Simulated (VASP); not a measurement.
What PBE and PBE0 cost for Sn4O7Cl

The system is a supercell of composition Sn4O7Cl with a charge of +1 per cell. A run at the PBE0 level (12 atoms, 2×2×2 shifted k mesh) finished in 3.7 min in VASP, with 4 MPI ranks on an Intel Xeon Platinum 8488C (Sapphire Rapids). Every run below took under five minutes.

Cell: 12 atoms, edges of 4.769, 4.769 and 6.424 Å, angles of 90°, 12.18 Å³ per atom. Single points with forces and stress, computed with VASP 6.6.1. Settings: plane waves to 520 eV with PAW (Cl, O, Sn_d); a 2×2×2 shifted k mesh; no spin polarisation.

Method  Largest force (eV/Å)  Wall time  Hardware                                                  Notes
PBE     15.791                32 s       1 MPI rank, Intel Xeon
PBEsol  15.591                64 s       1 MPI rank, Intel Xeon Platinum 8259CL (Cascade Lake)
PBE0    16.249                3.7 min    4 MPI ranks, Intel Xeon Platinum 8488C (Sapphire Rapids)  PRECFOCK = Fast; also fields on a grid

No ratio to PBE is drawn for PBE0, since the runs differ in hardware and settings. The forces show that the atoms are well away from equilibrium. The time of PBE0 includes a first step with PBE, which took 10 s.

Each step of the PBE0 run was launched with:
    mpirun -np 4 vasp_std > vasp.out

Times are wall-clock times, each measured once on a shared host, where other jobs can slow it. Results belong to these settings; their convergence is not shown here.
